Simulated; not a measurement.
What LDA and CCSD(T) cost for Ag2Te

Ag2Te has 3 atoms, and is taken here as neutral and with spin multiplicity 1. A run at the CCSD(T)/def2-TZVPP level (162 basis functions) finished in 39 s, on 4 threads of an Arm Neoverse V2, building on an earlier run. Every run below took under a minute.

Neighbour distances: Ag–Te 2.57 Å, Ag–Ag 2.88 Å. Single points, run with an electronic-structure code. Settings: no search from other starts; core potential; started from an earlier run. Each run used 4 threads of an Arm Neoverse V2.

Method        Basis                       Energy (hartree)  Correlation energy (hartree)  HOMO–LUMO gap (eV)  Wall time  Notes
LDA           def2-TZVP (130 functions)   −561.19447        –                             1.22                0.80 s
revPBE-D4     def2-TZVP (130 functions)   −562.25201        –                             1.28                1.2 s
r²SCAN-D4     def2-TZVP (130 functions)   −562.28567        –                             1.55                2.6 s
CAM-B3LYP-D4  def2-TZVP (130 functions)   −562.00437        –                             4.67                1.9 s
PBE0-D4       def2-TZVP (130 functions)   −562.08401        –                             2.79                1.6 s
ωB97X-V       def2-TZVP (130 functions)   −561.99497        –                             6.45                4.8 s
MP2           def2-TZVP (130 functions)   −560.72757        −1.42752                      –                   1.4 s      4 frozen orbitals
RPA@PBE       def2-TZVP (130 functions)   −561.05998        −1.82106                      –                   3.1 s      4 frozen orbitals
CCSD(T)       def2-TZVPP (162 functions)  −561.07247        −1.77119                      –                   39 s       4 frozen orbitals

No ratio to LDA/def2-TZVP is drawn for the higher levels, because of different settings or a start from an earlier run.

The CCSD(T)/def2-TZVPP run was launched with:
    dft run in.yaml --threads 4 --pin off --events-out ev --progress --plain --max-ram 3916MiB

Each time is the wall time of a single run on a host shared with other jobs, which makes it rough. The times of the program are those of a development build of December 2026. The results hold for the settings shown, and need not be converged.
